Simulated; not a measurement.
# GaAlSiH3OCl: results and run times by method

GaAlSiH3OCl has 8 atoms, and is taken here as neutral and with spin multiplicity 1. A run at the CCSD(T)/def2-SVP level (115 basis functions) needed 18 s, on 2 threads of an AMD EPYC 7R43 (Zen 3). Every run below took under a minute.

Neighbour distances include: Ga–O 1.84 Å, Al–Cl 2.13 Å, Al–Si 2.45 Å, Al–O 1.70 Å. Single points, run with an electronic-structure code. Each one ran with 2 threads of an AMD EPYC 7R43 (Zen 3).
- PBE0 (def2-TZVPD, 253 functions; also forces): 22 s; energy −2993.51637 hartree, HOMO–LUMO gap 5.86 eV, dipole 2.06 D
- MP2 (def2-TZVPP, 247 functions; 25 frozen orbitals): 12 s; energy −2991.27580 hartree, correlation energy −0.81885 hartree
- CCSD(T) (def2-SVP, 115 functions; 25 frozen orbitals): 18 s; energy −2990.48699 hartree, correlation energy −0.71944 hartree

No ratio to PBE0/def2-TZVPD is drawn for MP2/def2-TZVPP or CCSD(T)/def2-SVP, since the runs differ in settings.

Another geometry was used too. Neighbour distances include: Ga–O 1.81 Å, Al–Cl 2.04 Å, Al–Si 2.41 Å, Al–O 1.68 Å. Single point, run with an electronic-structure code. Settings: def2-SVP (115 functions); no search from other starts. r²SCAN-D4 took 3.6 s on 2 threads of an AMD EPYC 7R43 (Zen 3). Result: energy −2993.42691 hartree, HOMO–LUMO gap 4.63 eV.

The CCSD(T)/def2-SVP run was launched with `dft run input.yaml --threads 2 --pin off --max-ram 4350MiB --events-out events.jsonl --progress --plain --runs-dir runs`.

Each time is the wall time of a single run on a shared host, where other jobs can slow it. The program was a development build of December 2026, and later builds may differ in speed. Unless noted, its times include a search for a lower state from other starts. Results belong to these settings; their convergence is not shown here.
